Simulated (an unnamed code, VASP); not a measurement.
# Zr6NiTe2 at 2 levels of theory: results, times and hardware

The system is a crystal of composition Zr6NiTe2. A run at the r²SCAN level (9 atoms, 5×5×9 k mesh) needed 33 min in VASP, with 1 MPI rank on an AMD EPYC (Zen 5).

Starting cell: 9 atoms, space group P-62m, edges of 7.714, 7.714 and 3.712 Å, angles of 90°, 90° and 120°, 21.26 Å³ per atom. Relaxation of cell and atoms, computed with the unnamed code. Settings: plane waves to 420 eV with PAW; a 6×6×10 k mesh; no spin polarisation; PBE. Result: relaxed volume 21.35 Å³/atom, no gap.

Another cell: 9 atoms, space group P-62m, edges of 7.793, 7.793 and 3.646 Å, angles of 90°, 90° and 120°, 21.31 Å³ per atom. Single point with forces and stress, computed with VASP 6.6.1. Settings: plane waves to 520 eV with PAW (Ni, Te, Zr_sv); a 5×5×9 k mesh; no spin polarisation. r²SCAN took 33 min with 1 MPI rank on an AMD EPYC (Zen 5). Result: no gap, pressure −0.5 GPa, largest force 0.436 eV/Å.

The time of r²SCAN includes a first step with PBE, which took 7.4 min.

Each step of the r²SCAN run was launched with `mpirun -np 1 vasp_std > vasp.out`.

Times are wall-clock times, each measured once on a shared host, where other jobs can slow it. Results belong to these settings; their convergence is not shown here.
